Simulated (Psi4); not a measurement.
# What HF and MP2 cost for C2ClFO

C2ClFO has 5 atoms, and is taken here with a charge of +1 and with spin multiplicity 2. A run at the MP2/aug-cc-pVDZ level (119 basis functions) took 17 s in Psi4, on 1 thread of an AMD EPYC 9R45 (Zen 5). Every run below took under five minutes.

Neighbour distances: C–Cl 1.74 Å, C–F 1.35 Å, C–O 1.16 Å, C–C 1.30 Å. Single points, computed with Psi4 1.11. Settings: aug-cc-pVDZ (119 functions); unrestricted.
- HF (also forces): 23 s on 1 thread of an AMD EPYC 9R45 (Zen 5); energy −709.16131 hartree
- PBE0: 2.1 min on 1 thread of an Intel Xeon at 2.5 GHz (Skylake/Cascade Lake); energy −710.67877 hartree
- MP2 (9 frozen orbitals): 17 s on 1 thread of an AMD EPYC 9R45 (Zen 5); energy −709.92912 hartree, correlation energy −0.76781 hartree

No ratio to HF is drawn for PBE0 or MP2, since the runs differ in hardware or settings.

The MP2 run was launched with `python c2clfo_ase.py`.

Times are wall-clock times, each measured once on a host shared with other jobs, which makes it rough. Results belong to these settings; their convergence is not shown here.
